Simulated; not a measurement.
# Ga2NH4Cl: results and run times by method

Ga2NH4Cl (SMILES [NH2][GaH-]([Cl])[GaH+]) has 8 atoms, and is taken here as neutral and with spin multiplicity 1. A run at the r²SCAN-D4/def2-SVP level (116 basis functions) finished in 1.2 s, on 2 threads of an Intel Xeon 6975P-C (Granite Rapids). Every run below took under ten seconds.

Neighbour distances include: Ga–Ga 2.68 Å, Ga–Cl 2.07 Å, Ga–N 1.90 Å, Ga–H 1.56 to 1.78 Å. Single points, computed with an electronic-structure code. Each one ran with 2 threads of an Intel Xeon 6975P-C (Granite Rapids).

| Method | Basis | Energy (hartree) | HOMO–LUMO gap (eV) | Wall time | Notes |
| --- | --- | --- | --- | --- | --- |
| r²SCAN-D4 | def2-SVP (116 functions) | −4366.36164 | 2.93 | 1.2 s | no search from other starts |
| HF | STO-3G (54 functions) | −4312.42507 | – | 0.70 s |  |

No cost ratio is given, since the runs differ in settings.

The r²SCAN-D4/def2-SVP run was launched with `dft run input.yaml --threads 2 --pin off --max-ram 4350MiB --events-out events.jsonl --progress --plain --runs-dir runs`.

Each time is the wall time of a single run on a host shared with other jobs, which makes it rough. The program was a development build of December 2026, and later builds may differ in speed. Unless noted, its times include a search for a lower state from other starts. The results hold for the settings shown, and need not be converged.
